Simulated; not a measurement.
# What PBE and CCSD(T) cost for AlB2

AlB2 has 3 atoms, and is taken here as neutral and with spin multiplicity 4, which need not be its ground state. A run at the CCSD(T)/def2-TZVPP level (104 basis functions) finished in 1.6 s, on 4 threads of an Arm Neoverse V2, building on an earlier run. Every run below took under ten seconds.

Neighbour distances: Al–B 2.16 Å, B–B 1.59 Å. Single points, run with an electronic-structure code. Settings: unrestricted; no search from other starts; started from an earlier run. Hardware for each run: 4 threads of an Arm Neoverse V2.

| Method | Basis | Energy (hartree) | Correlation energy (hartree) | Wall time | Notes |
| --- | --- | --- | --- | --- | --- |
| PBE-D4 | def2-TZVP (99 functions) | −291.70672 | – | 0.65 s |  |
| r²SCAN-D4 | def2-TZVP (99 functions) | −291.85924 | – | 1.7 s |  |
| HF | def2-TZVP (99 functions) | −291.09986 | – | 0.45 s |  |
| CAM-B3LYP-D4 | def2-TZVP (99 functions) | −291.87199 | – | 0.85 s |  |
| r²SCAN0-D4 | def2-TZVP (99 functions) | −291.84962 | – | 2.9 s |  |
| r²SCANh-D4 | def2-TZVP (99 functions) | −291.85519 | – | 1.8 s |  |
| PBE-QIDH | def2-TZVP (99 functions) | −291.61753 | – | 1.2 s | 7 frozen orbitals |
| MP2 | def2-TZVP (99 functions) | −291.28415 | −0.18429 | 0.35 s | 7 frozen orbitals |
| RPA@PBE | def2-TZVP (99 functions) | −291.46819 | −0.40015 | 0.80 s | 7 frozen orbitals |
| CCSD(T) | def2-TZVPP (104 functions) | −291.33748 | −0.23754 | 1.6 s | 7 frozen orbitals |

No ratio to PBE-D4/def2-TZVP is drawn for the higher levels, because of different settings or a start from an earlier run. ⟨S²⟩ of the unrestricted determinant reaches 4.06, against 3.75 for a pure spin state. The T1 diagnostic reaches 0.060, so coupled cluster is less dependable here than usual.

The CCSD(T)/def2-TZVPP run was launched with `dft run in.yaml --threads 4 --pin off --events-out ev --progress --plain --max-ram 3916MiB`.

Each time is the wall time of a single run on a host shared with other jobs, which makes it rough. The times of the program are those of a development build of December 2026. Results belong to these settings; their convergence is not shown here.
